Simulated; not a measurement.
# CH4B2S: results and run times by method

CH4B2S has 8 atoms, and is taken here as neutral and with spin multiplicity 1. A run at the CCSD(T)/def2-TZVPP level (191 basis functions) took 44 s, on 2 threads of an Arm Neoverse V1. Every run below took under a minute.

Neighbour distances include: C–S 1.75 Å, B–S 1.78 to 2.05 Å, B–C 1.43 Å, S–H 1.36 Å. Single points, computed with an electronic-structure code. Settings: def2-TZVPP (191 functions). Hardware for each run: 2 threads of an Arm Neoverse V1.
- PBE-D4: 2.2 s; energy −487.95650 hartree
- r²SCAN-D4: 4.4 s; energy −488.17120 hartree
- B3LYP-D4: 2.4 s; energy −488.29246 hartree
- PBE0-D4: 2.8 s; energy −487.99601 hartree, HOMO–LUMO gap 3.19 eV
- ωB97M-V: 8.5 s; energy −488.17655 hartree
- CCSD(T) (8 frozen orbitals): 44 s; energy −487.54746 hartree, correlation energy −0.62049 hartree

At the same numerical settings on the same kind of machine, r²SCAN-D4 took about 2.0 times as long as PBE-D4, ωB97M-V about 3.9 times and CCSD(T) about 20 times.

The CCSD(T) run was launched with `dft run in.yaml --threads 2 --pin off --events-out ev --progress --plain --max-ram 4352MiB`.

Times are wall-clock times, each measured once on a host shared with other jobs, which makes it rough. The program was a development build of December 2026, and later builds may differ in speed. Unless noted, its times include a search for a lower state from other starts. Results belong to these settings; their convergence is not shown here.
